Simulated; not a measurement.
# What PBEsol and HSE06 cost for Al33As31

The system is a supercell of composition Al33As31 with a charge of +3 per cell. A run at the HSE06 level (64 atoms, 1×1×1 shifted k mesh) finished in 43 s, on one NVIDIA GB200 GPU and 8 threads of an Arm Neoverse V2.

Cell: 64 atoms, edges of 11.348 Å, angles of 90°, 22.83 Å³ per atom. Single point with forces, populations and analysis of states, run with an electronic-structure code. Settings: plane waves to 420 eV with PAW; a 1×1×1 shifted k mesh; spin-polarised; symmetry off. HSE06 took 43 s on one NVIDIA GB200 GPU and 8 threads of an Arm Neoverse V2. Result: largest force 0.252 eV/Å.

At one k point in this cell, the results of HSE06 may be off.

Starting cell: 64 atoms, edges of 11.348 Å, angles of 90°, 22.83 Å³ per atom. Its atoms' positions may differ from those above. Relaxation of the atoms, computed with an electronic-structure code. Further output: populations. Settings: plane waves to 420 eV with PAW; a 1×1×1 shifted k mesh; spin-polarised; symmetry off. PBEsol took 5.7 s on one NVIDIA GB200 GPU and 8 threads of an Arm Neoverse V2. Result: gap 0.50 eV, net moment 1.00 μB.

The HSE06 run was launched with `dft run in.yaml --threads 8 --pin off --max-ram 118750MiB --runs-dir r --events-out ev --progress --plain --backend cuda --devices 0, --max-vram 170GiB`.

Each time is the wall time of a single run on a host shared with other jobs, which makes it rough. Other jobs may have used the GPU too. The program was a development build of December 2026, and later builds may differ in speed. With spin, its times can include a search for a lower state. Gaps lie between the cell's highest filled and lowest empty level on the k mesh. Results belong to these settings; their convergence is not shown here.
